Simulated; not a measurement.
Mo2O4 at 7 levels of theory: results, times and hardware

Mo2O4 has 6 atoms, and is taken here with a charge of −1 and with spin multiplicity 4, which need not be its ground state. A run at the MP2/def2-TZVPD level (240 basis functions) took 12 s, on 4 threads of an Arm Neoverse V2, building on an earlier run. Every run below took under a minute.

Neighbour distances: Mo–Mo 2.87 Å, Mo–O 1.71 to 1.92 Å. Single points, computed with an electronic-structure code. Settings: unrestricted; no search from other starts. Each one ran with 4 threads of an Arm Neoverse V2.

Method      Basis                       Energy (hartree)  Correlation energy (hartree)  Wall time  Notes
PBE-D4      def2-TZVPD (240 functions)  −437.49134        –                             5.5 s      core potential; started from an earlier run
r²SCAN-D4   def2-TZVPD (240 functions)  −437.64612        –                             11 s       core potential; started from an earlier run
HF          STO-3G (74 functions)       −8167.37376       –                             2.1 s
PBE0-D4     def2-TZVPD (240 functions)  −437.34190        –                             9.0 s      core potential; started from an earlier run
r²SCAN0-D4  def2-TZVPD (240 functions)  −437.44690        –                             18 s       core potential; started from an earlier run
B2PLYP      def2-TZVPD (240 functions)  −437.30320        –                             16 s       4 frozen orbitals; core potential; started from an earlier run
MP2         def2-TZVPD (240 functions)  −436.66085        −1.86678                      12 s       4 frozen orbitals; core potential; started from an earlier run

No ratio to PBE-D4/def2-TZVPD is drawn for the higher levels, because of a start from an earlier run. The highest filled level lies above zero in at least one run, where the extra charge is then held only by the finite basis. ⟨S²⟩ of the unrestricted determinant reaches 5.50, against 3.75 for a pure spin state.

The MP2/def2-TZVPD run was launched with:
    dft run in.yaml --threads 4 --pin off --events-out ev --progress --plain --max-ram 4787MiB

Each time is the wall time of a single run on a shared host, where other jobs can slow it. The program was a development build of December 2026, and later builds may differ in speed. Results belong to these settings; their convergence is not shown here.
